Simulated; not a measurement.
# W23GaS48: results and run times by method

The system is a supercell of composition W23GaS48 with a charge of −1 per cell. A run at the HSE06 level (72 atoms, 1×1×1 shifted k mesh) took 75 s, on one NVIDIA H100 GPU and 4 threads of an AMD EPYC 7R13 (Zen 3), building on an earlier run. Every run below took under five minutes.

Cell: 72 atoms, edges of 10.833, 10.833 and 12.165 Å, angles of 90°, 90° and 120°, 17.17 Å³ per atom. Single points with forces, run with an electronic-structure code. Settings: spin-polarised; total moment held. Each run used one NVIDIA H100 GPU and 4 threads of an AMD EPYC 7R13 (Zen 3).

| Method | Basis | k mesh | Gap (eV) | Largest force (eV/Å) | Net moment (μB) | Wall time | Notes |
| --- | --- | --- | --- | --- | --- | --- | --- |
| PBE | PAW (an earlier set), 420 eV | 2×2×2 shifted | 0.06 | 0.176 | 2.00 | 27 s | started from an earlier run; also populations, field gradients and analysis of states |
| r²SCAN | PAW (an earlier set), 500 eV | 2×2×2 shifted | 0.15 | 0.349 | 2.00 | 17 s |  |
| HSE06 | PAW (an earlier set), 420 eV | 1×1×1 shifted | – | 0.549 | – | 75 s | started from an earlier run; also populations, field gradients and analysis of states |

No ratio to PBE is drawn for r²SCAN or HSE06, since the runs differ in settings. At one k point in this cell, the results of HSE06 may be off.

Each time is the wall time of a single run on a host shared with other jobs, which makes it rough. Other jobs may have used the GPU too. The times of the program are those of a development build of December 2026. With spin, its times can include a search for a lower state. Gaps lie between the cell's highest filled and lowest empty level on the k mesh. The results hold for the settings shown, and need not be converged.
